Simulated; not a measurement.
# How long does MP2 take for B7P6Cl3?

B7P6Cl3 has 16 atoms, and is taken here as neutral and with spin multiplicity 1. A run at the MP2/def2-SVP level (260 basis functions) finished in 13 s, on 4 threads of an AMD EPYC 7B13 (Zen 3), building on an earlier run.

Neighbour distances: P–P 2.20 to 2.21 Å, B–Cl 1.71 to 1.76 Å, B–P 1.73 to 2.06 Å, B–B 1.66 to 2.01 Å. Single points, run with an electronic-structure code. Settings: no search from other starts. Each run used 4 threads of an AMD EPYC 7B13 (Zen 3).

| Method | Basis | Energy (hartree) | Correlation energy (hartree) | HOMO–LUMO gap (eV) | Dipole (D) | Wall time | Notes |
| --- | --- | --- | --- | --- | --- | --- | --- |
| PBE-D4 | def2-SVP (260 functions) | −3599.92011 | – | 1.48 | – | 6.0 s | started from an earlier run |
| r²SCAN-D4 | def2-SVP (260 functions) | −3601.30365 | – | 1.71 | – | 14 s | started from an earlier run |
| HF | 6-31G (180 functions) | −3595.18924 | – | 7.80 | – | 4.9 s |  |
| B3LYP-D4 | 6-31G (180 functions) | −3602.53166 | – | 2.70 | – | 7.5 s |  |
| PBE0-D4 | def2-SVP (260 functions) | −3600.21447 | – | 2.98 | 3.06 | 11 s | started from an earlier run; also forces |
| MP2 | def2-SVP (260 functions) | −3596.25065 | −1.72587 | – | – | 13 s | 52 frozen orbitals; started from an earlier run |

With matching settings and hardware, B3LYP-D4/6-31G took about 1.5 times as long as HF/6-31G. No ratio to HF/6-31G is drawn for PBE0-D4/def2-SVP or MP2/def2-SVP, since the runs differ in settings.

The MP2/def2-SVP run was launched with `dft run in.yaml --threads 4 --pin off --events-out ev --progress --plain --max-ram 6963MiB`.

Times are wall-clock times, each measured once on a host shared with other jobs, which makes it rough. The times of the program are those of a development build of December 2026. The results hold for the settings shown, and need not be converged.
